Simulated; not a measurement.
# Timings for CHGeLiZn: HF and r²SCAN

CHGeLiZn (SMILES [Li][C]1=[Ge+][ZnH-]1) has 5 atoms, and is taken here as neutral and with spin multiplicity 1. A run at the r²SCAN-D4/def2-SVP level (91 basis functions) finished in 6.9 s, on 1 thread of an Intel Xeon at 2.5 GHz (Skylake/Cascade Lake). Every run below took under a minute.

Neighbour distances include: Zn–Ge 2.72 Å, Ge–C 1.78 Å, Zn–C 1.96 Å, Li–C 1.85 Å. Single points, computed with an electronic-structure code. Each one ran with 1 thread of an Intel Xeon at 2.5 GHz (Skylake/Cascade Lake).
- r²SCAN-D4 (def2-SVP, 91 functions; no search from other starts): 6.9 s; energy −3901.97028 hartree
- HF (STO-3G, 47 functions): 13 s; energy −3854.19090 hartree

No cost ratio is given, since the runs differ in settings. A busy host probably lengthened the run of HF/STO-3G.

The r²SCAN-D4/def2-SVP run was launched with `dft run input.yaml --threads 1 --pin off --max-ram 2610MiB --events-out events.jsonl --progress --plain --runs-dir runs`.

Each time is the wall time of a single run on a shared host, where other jobs can slow it. The program was a development build of December 2026, and later builds may differ in speed. Unless noted, its times include a search for a lower state from other starts. The results hold for the settings shown, and need not be converged.
